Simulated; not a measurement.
# CH8GeOSSi: results and run times by method

CH8GeOSSi (SMILES C[O][GeH2][SiH2]S) has 13 atoms, and is taken here as neutral and with spin multiplicity 1. A run at the CCSD(T)/def2-SVP level (136 basis functions) finished in 15 s, on 2 threads of an Intel Xeon 6975P-C (Granite Rapids).

Neighbour distances include: Ge–Si 2.40 Å, Ge–O 1.80 Å, Si–S 2.17 Å, C–O 1.41 Å. Single points, run with an electronic-structure code. Hardware for each run: 2 threads of an Intel Xeon 6975P-C (Granite Rapids).

| Method | Basis | Energy (hartree) | Correlation energy (hartree) | Wall time | Notes |
| --- | --- | --- | --- | --- | --- |
| MP2 | def2-TZVPP (306 functions) | −2880.30115 | −0.97508 | 11 s | 21 frozen orbitals |
| CCSD(T) | def2-SVP (136 functions) | −2879.55287 | −0.87398 | 15 s | 21 frozen orbitals |

No ratio is drawn from the two times, since the runs differ in settings.

Another geometry was used too. Neighbour distances include: Ge–Si 2.35 Å, Ge–O 1.77 Å, Si–S 2.15 Å, C–O 1.41 Å. Single point, run with an electronic-structure code. Settings: def2-SVP (136 functions); no search from other starts. r²SCAN-D4 took 1.8 s on 2 threads of an Intel Xeon 6975P-C (Granite Rapids). Result: energy −2882.16405 hartree, HOMO–LUMO gap 4.96 eV.

The CCSD(T)/def2-SVP run was launched with `dft run input.yaml --threads 2 --pin off --max-ram 5220MiB --events-out events.jsonl --progress --plain --runs-dir runs`.

Times are wall-clock times, each measured once on a shared host, where other jobs can slow it. The program was a development build of December 2026, and later builds may differ in speed. Unless noted, its times include a search for a lower state from other starts. The results hold for the settings shown, and need not be converged.
